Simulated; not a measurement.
# Timings for Bi2Se5: PBE and r²SCAN

The system is a crystal of composition Bi2Se5. A run at the r²SCAN level (7 atoms, 12×12×2 k mesh) finished in 1.7 min, on 1 thread of an Intel Xeon at 2.5 GHz (Skylake/Cascade Lake). Every run below took under five minutes.

Cell: 7 atoms, space group P-3m1, edges of 4.090, 4.090 and 15.968 Å, angles of 90°, 90° and 120°, 33.04 Å³ per atom. Single points with forces and stress, computed with an electronic-structure code. Settings: no spin polarisation. Each one ran with 1 thread of an Intel Xeon at 2.5 GHz (Skylake/Cascade Lake).
- PBE (plane waves to 420 eV with PAW; 6×6×2 mesh): 18 s; no gap, pressure 0.0 GPa, largest force 0.028 eV/Å
- r²SCAN (plane waves to 500 eV with PAW; 12×12×2 mesh): 1.7 min; no gap, pressure −1.2 GPa, largest force 0.418 eV/Å

No ratio is drawn from the two times, since the runs differ in settings.

The r²SCAN run was launched with `dft run input.yaml --threads 1 --pin off --max-ram 2560MiB --backend cpu --events-out ev --progress --plain --runs-dir out`.

Times are wall-clock times, each measured once on a host shared with other jobs, which makes it rough. The program was a development build of December 2026, and later builds may differ in speed. The results hold for the settings shown, and need not be converged.
